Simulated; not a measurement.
What LDA and CCSD(T) cost for C12H12Sn

C12H12Sn (SMILES c1cc[c]([SnH2][c]2ccccc2)cc1) has 25 atoms, and is taken here as neutral and with spin multiplicity 1. A run at the CCSD(T)/def2-TZVPP level (590 basis functions) took 79 s, on one NVIDIA H100 GPU and 11 threads of an AMD EPYC 7R13 (Zen 3). Every run below took under five minutes.

Neighbour distances: Sn–C 2.13 Å, C–C 1.39 Å, Sn–H 1.71 Å, C–H 1.08 to 1.09 Å. Single points, run with an electronic-structure code. Settings: core potential. Each run used one NVIDIA H100 GPU and 11 threads of an AMD EPYC 7R13 (Zen 3).

Method     Basis                        Energy (hartree)  Correlation energy (hartree)  HOMO–LUMO gap (eV)  Dipole (D)  Wall time  Notes
LDA        def2-TZVPP (590 functions)   −674.31261        –                             4.75                –           2.3 s
revPBE-D4  def2-TZVPP (590 functions)   −678.94466        –                             4.82                –           2.3 s
B97M-V     def2-TZVPP (590 functions)   −678.98142        –                             5.16                –           3.4 s
r²SCAN-D4  def2-TZVPP (590 functions)   −678.75787        –                             5.14                0.94        3.0 s      also forces
HSE06-D4   def2-TZVPP (590 functions)   −678.38025        –                             5.88                –           2.7 s
LC-ωPBE    def2-TZVPP (590 functions)   −678.62141        –                             11.17               –           2.9 s
PBE0-D4    def2-TZVPP (590 functions)   −678.41037        –                             6.64                –           2.4 s
PBE-QIDH   def2-TZVPP (590 functions)   −678.11329        –                             –                   –           3.8 s      16 frozen orbitals
MP2        def2-QZVPP (1126 functions)  −677.46839        −2.55235                      –                   –           8.0 s      16 frozen orbitals
RPA@PBE    def2-TZVPP (590 functions)   −678.24010        −3.46602                      –                   –           4.1 s      16 frozen orbitals
CCSD(T)    def2-TZVPP (590 functions)   −677.27043        −2.37490                      –                   –           79 s       16 frozen orbitals

No ratio to LDA/def2-TZVPP is drawn for the higher levels, because of different settings or a GPU on a shared host.

The CCSD(T)/def2-TZVPP run was launched with:
    dft run in.yaml --threads 11 --pin off --events-out ev --progress --plain --max-ram 166912MiB --backend cuda --devices 0, --max-vram 75GiB

Each time is the wall time of a single run on a shared host, where other jobs can slow it. The program was a development build of December 2026, and later builds may differ in speed. Unless noted, its times include a search for a lower state from other starts. Results belong to these settings; their convergence is not shown here.
